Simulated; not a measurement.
# AlSiH6S at 6 levels of theory: results, times and hardware

AlSiH6S has 9 atoms, and is taken here with a charge of +1 and with spin multiplicity 1. A run at the CCSD(T)/def2-TZVPP level (210 basis functions) finished in 53 s, on 2 threads of an Arm Neoverse V1. Every run below took under a minute.

Neighbour distances include: Al–S 2.15 Å, Al–Si 2.54 Å, S–H 1.35 Å, Si–H 1.48 Å. No bond of normal length joins AlSiH4S, H and H, which come within 0.80 Å. Single points, run with an electronic-structure code. Settings: def2-TZVPP (210 functions). Each one ran with 2 threads of an Arm Neoverse V1.

| Method | Energy (hartree) | Correlation energy (hartree) | HOMO–LUMO gap (eV) | Wall time | Notes |
| --- | --- | --- | --- | --- | --- |
| PBE-D4 | −932.98846 | – | – | 2.7 s |  |
| r²SCAN-D4 | −933.36691 | – | – | 6.0 s |  |
| B3LYP-D4 | −933.52956 | – | – | 3.6 s |  |
| PBE0-D4 | −933.07488 | – | 4.80 | 4.2 s |  |
| ωB97M-V | −933.36919 | – | – | 12 s |  |
| CCSD(T) | −932.08858 | −0.46103 | – | 53 s | 15 frozen orbitals |

On like hardware and at like settings, r²SCAN-D4 took about 2.3 times as long as PBE-D4, ωB97M-V about 4.5 times and CCSD(T) about 20 times.

The CCSD(T) run was launched with `dft run in.yaml --threads 2 --pin off --events-out ev --progress --plain --max-ram 4352MiB`.

Each time is the wall time of a single run on a shared host, where other jobs can slow it. The times of the program are those of a development build of December 2026. Unless noted, its times include a search for a lower state from other starts. Results belong to these settings; their convergence is not shown here.
